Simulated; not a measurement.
# C3H10AlB at 4 levels of theory: results, times and hardware

C3H10AlB (SMILES CCB[CH2][AlH2]) has 15 atoms, and is taken here as neutral and with spin multiplicity 1. A run at the CCSD(T)/def2-SVP level (124 basis functions) finished in 12 s, on 2 threads of an Arm Neoverse V2. Every run below took under a minute.

Neighbour distances include: Al–C 1.98 Å, C–C 1.52 Å, B–C 1.53 to 1.57 Å, Al–H 1.59 Å. Single points, run with an electronic-structure code. Each run used 2 threads of an Arm Neoverse V2.
- PBE0 (def2-SVPD, 184 functions; also forces): 6.0 s; energy −387.12693 hartree, HOMO–LUMO gap 6.33 eV, dipole 0.72 D
- MP2 (def2-TZVPP, 306 functions; 9 frozen orbitals): 7.2 s; energy −386.79559 hartree, correlation energy −0.71611 hartree
- CCSD(T) (def2-SVP, 124 functions; 9 frozen orbitals): 12 s; energy −386.51662 hartree, correlation energy −0.67565 hartree

No ratio to PBE0/def2-SVPD is drawn for MP2/def2-TZVPP or CCSD(T)/def2-SVP, since the runs differ in settings.

Another geometry was used too. Neighbour distances include: Al–C 2.01 Å, C–C 1.53 Å, B–C 1.54 to 1.59 Å, Al–H 1.55 Å. Single point, computed with an electronic-structure code. Settings: def2-SVP (124 functions); no search from other starts. r²SCAN-D4 took 2.3 s on 2 threads of an Arm Neoverse V2. Result: energy −387.29052 hartree.

The CCSD(T)/def2-SVP run was launched with `dft run input.yaml --threads 2 --pin off --max-ram 4350MiB --events-out events.jsonl --progress --plain --runs-dir runs`.

Times are wall-clock times, each measured once on a host shared with other jobs, which makes it rough. The program was a development build of December 2026, and later builds may differ in speed. Unless noted, its times include a search for a lower state from other starts. The results hold for the settings shown, and need not be converged.
